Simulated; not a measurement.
# C3H7F: results and run times by method

C3H7F (SMILES C=C.CF) has 11 atoms, and is taken here as neutral and with spin multiplicity 1. A run at the CCSD(T)/def2-TZVPPD level (270 basis functions) took 93 s, on 4 threads of an Intel Xeon Platinum 8488C (Sapphire Rapids). Every run below took under five minutes.

Neighbour distances: C–F 1.38 Å, C–C 1.32 Å, C–H 1.08 to 1.09 Å. No bond of normal length joins C2H4 and CH3F, which come within 3.19 Å. Single points, computed with an electronic-structure code. Each run used 4 threads of an Intel Xeon Platinum 8488C (Sapphire Rapids).

| Method | Basis | Energy (hartree) | Correlation energy (hartree) | HOMO–LUMO gap (eV) | Wall time | Notes |
| --- | --- | --- | --- | --- | --- | --- |
| PBE-D4 | def2-TZVPPD (270 functions) | −218.15676 | – | – | 1.3 s |  |
| revPBE-D4 | def2-TZVPPD (270 functions) | −218.36757 | – | – | 1.4 s |  |
| B97M-V | def2-TZVPPD (270 functions) | −218.38417 | – | – | 5.0 s |  |
| r²SCAN-D4 | def2-TZVPPD (270 functions) | −218.29900 | – | – | 2.3 s |  |
| HF | STO-3G (27 functions) | −214.24155 | – | – | 0.10 s |  |
| HSE06-D4 | def2-TZVPPD (270 functions) | −218.16273 | – | – | 2.1 s |  |
| PBE0-D4 | def2-TZVPPD (270 functions) | −218.17468 | – | 7.93 | 2.0 s |  |
| ωB97M-V | def2-TZVPPD (270 functions) | −218.31966 | – | – | 6.0 s |  |
| B2PLYP | def2-TZVPPD (270 functions) | −218.25422 | – | – | 4.4 s | 4 frozen orbitals |
| MP2 | def2-QZVPPD (486 functions) | −218.00589 | −0.82708 | – | 21 s | 4 frozen orbitals |
| CCSD(T) | def2-TZVPPD (270 functions) | −218.01174 | −0.84243 | – | 93 s | 4 frozen orbitals |

On like hardware and at like settings, ωB97M-V/def2-TZVPPD took about 4.6 times as long as PBE-D4/def2-TZVPPD, B2PLYP/def2-TZVPPD about 3.4 times and CCSD(T)/def2-TZVPPD about 72 times. No ratio to PBE-D4/def2-TZVPPD is drawn for MP2/def2-QZVPPD, since the runs differ in settings.

The CCSD(T)/def2-TZVPPD run was launched with `dft run in.yaml --threads 4 --pin off --events-out ev --progress --plain --max-ram 9574MiB`.

Each time is the wall time of a single run on a shared host, where other jobs can slow it. The program was a development build of December 2026, and later builds may differ in speed. Unless noted, its times include a search for a lower state from other starts. Results belong to these settings; their convergence is not shown here.
